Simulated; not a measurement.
# How long does CCSD(T) take for SiH4O2F?

SiH4O2F has 8 atoms, and is taken here with a charge of +1 and with spin multiplicity 1. A run at the CCSD(T)/def2-TZVPP level (191 basis functions) took 45 s, on 2 threads of an Intel Xeon Platinum 8223CL. Every run below took under a minute.

Neighbour distances include: Si–F 1.93 Å, Si–O 1.50 to 1.81 Å, Si–H 1.46 Å, F–H 0.95 Å. Single points, computed with an electronic-structure code. Settings: def2-TZVPP (191 functions). Hardware for each run: 2 threads of an Intel Xeon Platinum 8223CL.

| Method | Energy (hartree) | Correlation energy (hartree) | HOMO–LUMO gap (eV) | Wall time | Notes |
| --- | --- | --- | --- | --- | --- |
| PBE-D4 | −541.66557 | – | – | 1.8 s |  |
| r²SCAN-D4 | −541.92563 | – | – | 2.7 s |  |
| B3LYP-D4 | −542.09300 | – | – | 2.4 s |  |
| PBE0-D4 | −541.68673 | – | 7.82 | 2.4 s |  |
| ωB97M-V | −541.97426 | – | – | 6.0 s |  |
| CCSD(T) | −541.22001 | −0.90332 | – | 45 s | 8 frozen orbitals |

With matching settings and hardware, r²SCAN-D4 took about 1.5 times as long as PBE-D4, ωB97M-V about 3.4 times and CCSD(T) about 25 times.

The CCSD(T) run was launched with `dft run in.yaml --threads 2 --pin off --events-out ev --progress --plain --max-ram 4352MiB`.

Each time is the wall time of a single run on a host shared with other jobs, which makes it rough. The program was a development build of December 2026, and later builds may differ in speed. Unless noted, its times include a search for a lower state from other starts. The results hold for the settings shown, and need not be converged.
